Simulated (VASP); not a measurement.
# What PBE and HSE06 cost for BeTi

The system is a crystal of composition BeTi. A run at the HSE06 level (2 atoms, 4×4×4 k mesh) took 7.6 min in VASP, with 1 MPI rank on an AMD EPYC 7R13 (Zen 3). Every run below took under ten minutes.

Cell: 2 atoms, space group Pm-3m, edges of 2.929 Å, angles of 90°, 12.57 Å³ per atom. Single points, computed with VASP 6.6.1. Settings: no spin polarisation.

| Method | Basis | k mesh | Gap (eV) | Pressure (GPa) | Wall time | Hardware | Notes |
| --- | --- | --- | --- | --- | --- | --- | --- |
| LDA | PAW (Be, Ti_sv), 600 eV | 6×6×6 | none | −6.8 | 6.9 s | 1 MPI rank, AMD EPYC 7R13 (Zen 3) |  |
| PBE-D3(BJ) | PAW (Be, Ti_sv), 600 eV | 6×6×6 | none | −6.1 | 6.6 s | 1 MPI rank, AMD EPYC 7R13 (Zen 3) |  |
| r²SCAN | PAW (Be, Ti_sv), 520 eV | 10×10×10 shifted | – | 0.4 | 25 s | 1 MPI rank, AMD EPYC 9R45 (Zen 5) |  |
| r²SCAN | PAW (Be, Ti_sv), 660 eV | 11×11×11 | none | 0.2 | 87 s | 1 MPI rank, Intel Xeon Platinum 8488C (Sapphire Rapids) | also fields on a grid |

No ratio to PBE-D3(BJ) is drawn for r²SCAN (10×10×10 shifted mesh) or r²SCAN (11×11×11 mesh), since the runs differ in hardware and settings. The times of r²SCAN (10×10×10 shifted mesh) and r²SCAN (11×11×11 mesh) include a first step with PBE, which took 4.4 s and 20 s. A busy host probably lengthened the runs of PBE-D3(BJ), r²SCAN (10×10×10 shifted mesh) and r²SCAN (11×11×11 mesh).

Another cell: 2 atoms, space group Pm-3m, edges of 2.776 Å, angles of 90°, 10.70 Å³ per atom. Single point with populations, run with VASP 6.6.1. Settings: plane waves to 520 eV with PAW (Be, Ti_sv); a 4×4×4 k mesh; spin-polarised. HSE06 took 7.6 min with 1 MPI rank on an AMD EPYC 7R13 (Zen 3). Result: no gap, pressure 26.3 GPa.

The time of HSE06 includes a first step with PBE, which took 9.2 s. A busy host probably lengthened the run of HSE06.

Each step of the HSE06 run was launched with `mpirun -np 1 vasp_std > vasp.out`.

Times are wall-clock times, each measured once on a shared host, where other jobs can slow it. The 4×4×4 mesh is coarse, and a denser one would cost more. The results hold for the settings shown, and need not be converged.
